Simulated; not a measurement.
# TlS at 4 levels of theory: results, times and hardware

The system is a crystal of composition TlS. A run at the G₀W₀@PBE level (4 atoms, 3×3×3 k mesh) needed 4.0 min, on 4 threads of an Arm Neoverse N1.

Cell: 4 atoms, space group R-3m, edges of 7.660 Å, angles of 30.3°, 25.33 Å³ per atom. Single points, computed with an electronic-structure code. Settings: no spin polarisation.
- PBE (plane waves to 420 eV with PAW; 6×6×6 mesh; also forces and stress): 4.0 s on 1 thread of an Intel Xeon Platinum 8375C (Ice Lake); no gap, pressure 1.4 GPa, largest force 0.137 eV/Å
- r²SCAN (plane waves to 500 eV with PAW; 11×11×11 mesh; also forces, stress, bands on a path, DOS, Bader charges, populations, fields on a grid and field gradients): 44 s on 1 thread of an Intel Xeon 6975P-C (Granite Rapids); no gap, pressure −0.1 GPa, largest force 0.010 eV/Å
- G₀W₀@PBE (plane waves to 500 eV with PAW; 3×3×3 mesh; 380 empty bands; screening to 220 eV; contour deformation): 4.0 min on 4 threads of an Arm Neoverse N1; gap 1.47 eV

No ratio to PBE is drawn for r²SCAN or G₀W₀@PBE, since the runs differ in hardware and settings. The 1.47 eV of G₀W₀@PBE is a quasiparticle gap; its starting point has 1.21 eV.

Another cell: 4 atoms, space group R-3m, edges of 7.592 Å, angles of 30.7°, 25.33 Å³ per atom. Single points with forces, stress, populations and fields on a grid, computed with an electronic-structure code. Settings: plane waves to 420 eV with PAW; a 6×6×6 k mesh; no spin polarisation. Each one ran with 4 threads of an Arm Neoverse V1.
- PBE: 1.6 s; no gap, pressure 1.1 GPa, largest force 0.001 eV/Å
- PBE0 (also DOS): 1.7 min; gap 0.59 eV, pressure −1.0 GPa, largest force 0.437 eV/Å

No ratio is drawn from the two times, since the runs differ in settings. PBE0 gives a gap of 0.59 eV where PBE gives none.

The G₀W₀@PBE run was launched with `dft run input.yaml --threads 4 --pin off --max-ram 12288MiB --backend cpu --events-out ev --progress --plain --runs-dir out`.

Times are wall-clock times, each measured once on a shared host, where other jobs can slow it. The times of the program are those of a development build of December 2026. Gaps are read on the k mesh, which can miss the band edges. Results belong to these settings; their convergence is not shown here.
